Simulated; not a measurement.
# What HF and r²SCAN cost for CFLiSi

CFLiSi has 4 atoms, and is taken here as neutral and with spin multiplicity 1. A run at the r²SCAN-D4/def2-SVP level (55 basis functions) took 0.76 s, on 2 threads of an Arm Neoverse V2. Every run below took under ten seconds.

Neighbour distances: Si–C 1.76 Å, C–F 1.61 Å, Li–F 1.76 Å, Li–C 1.84 Å. Single points, run with an electronic-structure code. Each run used 2 threads of an Arm Neoverse V2.
- r²SCAN-D4 (def2-SVP, 55 functions; no search from other starts): 0.76 s; energy −434.53405 hartree
- HF (STO-3G, 24 functions): 0.08 s; energy −428.21641 hartree

No cost ratio is given, since the runs differ in settings.

The r²SCAN-D4/def2-SVP run was launched with `dft run input.yaml --threads 2 --pin off --max-ram 4350MiB --events-out events.jsonl --progress --plain --runs-dir runs`.

Each time is the wall time of a single run on a shared host, where other jobs can slow it. The program was a development build of December 2026, and later builds may differ in speed. Unless noted, its times include a search for a lower state from other starts. The results hold for the settings shown, and need not be converged.
